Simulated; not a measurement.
# The cost of calculations on Be4Se3

Be4Se3 has 7 atoms, and is taken here with a charge of +1 and with spin multiplicity 2. A run at the CCSD(T)/def2-SVP level (132 basis functions) needed 2.2 min, on 4 threads of an Arm Neoverse V1, building on an earlier run. Every run below took under five minutes.

Neighbour distances: Be–Se 2.03 to 2.08 Å, Be–Be 2.06 Å. Single points, computed with an electronic-structure code. Settings: unrestricted; no search from other starts; started from an earlier run. Hardware for each run: 4 threads of an Arm Neoverse V1.

| Method | Basis | Energy (hartree) | Correlation energy (hartree) | Wall time | Notes |
| --- | --- | --- | --- | --- | --- |
| PBE-D4 | def2-TZVP (220 functions) | −7262.38626 | – | 13 s | also forces |
| r²SCAN-D4 | def2-TZVP (220 functions) | −7263.51394 | – | 47 s |  |
| HF | def2-TZVP (220 functions) | −7258.04949 | – | 11 s |  |
| BHLYP-D4 | def2-TZVP (220 functions) | −7263.53553 | – | 25 s |  |
| PBE0-D4 | def2-TZVP (220 functions) | −7262.63082 | – | 22 s |  |
| r²SCAN0-D4 | def2-TZVP (220 functions) | −7263.48559 | – | 33 s |  |
| MP2 | def2-TZVP (220 functions) | −7259.05642 | −1.00694 | 13 s | 27 frozen orbitals |
| CCSD(T) | def2-SVP (132 functions) | −7257.89460 | −0.80838 | 2.2 min | 27 frozen orbitals |

No ratio to PBE-D4/def2-TZVP is drawn for the higher levels, since the runs differ in settings.

The CCSD(T)/def2-SVP run was launched with `dft run in.yaml --threads 4 --pin off --events-out ev --progress --plain --max-ram 4787MiB`.

Each time is the wall time of a single run on a shared host, where other jobs can slow it. The times of the program are those of a development build of December 2026. The results hold for the settings shown, and need not be converged.
